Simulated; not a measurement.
# The cost of calculations on C4H6O2

C4H6O2 (SMILES CC=C(O)C=O) has 12 atoms, and is taken here as neutral and with spin multiplicity 1. A run at the CCSD(T)/def2-TZVPP level (270 basis functions) took 4.8 min, on 4 threads of an Arm Neoverse V1. Every run below took under ten minutes.

Neighbour distances: C–O 1.20 to 1.36 Å, C–C 1.34 to 1.48 Å, O–H 0.96 Å, C–H 1.08 to 1.12 Å. Single points, run with an electronic-structure code. Each run used 4 threads of an Arm Neoverse V1.

| Method | Basis | Energy (hartree) | Correlation energy (hartree) | HOMO–LUMO gap (eV) | Dipole (D) | Wall time | Notes |
| --- | --- | --- | --- | --- | --- | --- | --- |
| PBE-D4 | def2-TZVPP (270 functions) | −306.22628 | – | 3.03 | 2.07 | 3.0 s | also forces |
| r²SCAN-D4 | def2-TZVPP (270 functions) | −306.41304 | – | 3.36 | 2.13 | 5.5 s | also forces |
| PBE0-D4 | def2-TZVPP (270 functions) | −306.23428 | – | 5.14 | – | 3.1 s |  |
| ωB97M-V | def2-TZVPP (270 functions) | −306.46206 | – | 9.48 | 2.03 | 12 s | also forces |
| ωB97X-V | def2-TZVPP (270 functions) | −306.47820 | – | 9.62 | – | 8.0 s |  |
| B2PLYP | def2-TZVPP (270 functions) | −306.33963 | – | – | – | 7.0 s | 6 frozen orbitals |
| MP2 | def2-QZVPP (522 functions) | −305.98981 | −1.19517 | – | – | 34 s | 6 frozen orbitals |
| CCSD(T) | def2-TZVPP (270 functions) | −305.97576 | −1.19486 | – | – | 4.8 min | 6 frozen orbitals |

At the same numerical settings on the same kind of machine, r²SCAN-D4/def2-TZVPP took about 1.9 times as long as PBE-D4/def2-TZVPP, and ωB97M-V/def2-TZVPP about 4.1 times. No ratio to PBE-D4/def2-TZVPP is drawn for the other higher levels, since the runs differ in settings.

The CCSD(T)/def2-TZVPP run was launched with `dft run in.yaml --threads 4 --pin off --events-out ev --progress --plain --max-ram 10444MiB`.

Each time is the wall time of a single run on a shared host, where other jobs can slow it. The program was a development build of December 2026, and later builds may differ in speed. Unless noted, its times include a search for a lower state from other starts. Results belong to these settings; their convergence is not shown here.
